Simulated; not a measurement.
# C4HClF2O at 2 levels of theory: results, times and hardware

C4HClF2O (SMILES O=CC1(F)C(F)=C1Cl) has 9 atoms, and is taken here as neutral and with spin multiplicity 1. A run at the r²SCAN-D4/def2-SVP level (121 basis functions) needed 5.1 s, on 2 threads of an Arm Neoverse N1.

Neighbour distances include: C–Cl 1.66 Å, C–F 1.31 to 1.38 Å, C–O 1.20 Å, C–C 1.30 to 1.53 Å. Single points, computed with an electronic-structure code. Each run used 2 threads of an Arm Neoverse N1.

| Method | Basis | Energy (hartree) | Wall time | Notes |
| --- | --- | --- | --- | --- |
| r²SCAN-D4 | def2-SVP (121 functions) | −887.30415 | 5.1 s | no search from other starts |
| HF | STO-3G (45 functions) | −874.53212 | 0.45 s |  |

No cost ratio is given, since the runs differ in settings.

The r²SCAN-D4/def2-SVP run was launched with `dft run input.yaml --threads 2 --pin off --max-ram 4350MiB --events-out events.jsonl --progress --plain --runs-dir runs`.

Each time is the wall time of a single run on a host shared with other jobs, which makes it rough. The times of the program are those of a development build of December 2026. Unless noted, its times include a search for a lower state from other starts. The results hold for the settings shown, and need not be converged.
